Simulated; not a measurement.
# Timings for C2H6F2Zr: HF and r²SCAN

C2H6F2Zr has 11 atoms, and is taken here as neutral and with spin multiplicity 1. A run at the r²SCAN-D4/def2-SVP level (117 basis functions) took 3.0 s, on 2 threads of an Arm Neoverse V1.

Neighbour distances include: Zr–F 2.20 Å, Zr–C 2.38 Å, C–F 1.52 Å, C–C 1.50 Å. Single points, computed with an electronic-structure code. Hardware for each run: 2 threads of an Arm Neoverse V1.

| Method | Basis | Energy (hartree) | HOMO–LUMO gap (eV) | Wall time | Notes |
| --- | --- | --- | --- | --- | --- |
| r²SCAN-D4 | def2-SVP (117 functions) | −326.12327 | 3.38 | 3.0 s | no search from other starts; core potential |
| HF | STO-3G (53 functions) | −3777.59932 | – | 0.46 s |  |

No cost ratio is given, since the runs differ in settings.

The r²SCAN-D4/def2-SVP run was launched with `dft run input.yaml --threads 2 --pin off --max-ram 5220MiB --events-out events.jsonl --progress --plain --runs-dir runs`.

Times are wall-clock times, each measured once on a shared host, where other jobs can slow it. The times of the program are those of a development build of December 2026. Unless noted, its times include a search for a lower state from other starts. Results belong to these settings; their convergence is not shown here.
